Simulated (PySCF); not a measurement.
# TlH4S4: results and run times by method

TlH4S4 has 9 atoms, and is taken here with a charge of −1 and with spin multiplicity 1. A run at the TPSSh level (118 basis functions) finished in 20 s in PySCF, on 2 threads of an Intel Xeon Platinum 8488C (Sapphire Rapids), building on an earlier run. Every run below took under a minute.

Neighbour distances: Tl–S 2.62 Å, S–H 1.35 Å. Single points with forces, run with PySCF 2.14.0. Settings: Tl def2-SVP with ECP60, S def2-SVP, H def2-SVP (118 functions); density fitting; started from an earlier run. Hardware for each run: 2 threads of an Intel Xeon Platinum 8488C (Sapphire Rapids).

| Method | Energy (hartree) | HOMO–LUMO gap (eV) | Wall time |
| --- | --- | --- | --- |
| PBE | −1766.66312 | 2.05 | 16 s |
| HF | −1763.55923 | 8.89 | 4.8 s |
| TPSSh | −1767.34658 | 2.77 | 20 s |
| ωB97X | −1767.34059 | 7.42 | 18 s |

No ratio to PBE is drawn for TPSSh or ωB97X, because of a start from an earlier run.

The TPSSh run was launched with `OMP_NUM_THREADS=2 python run.py`.

Times are wall-clock times, each measured once on a shared host, where other jobs can slow it. Results belong to these settings; their convergence is not shown here.
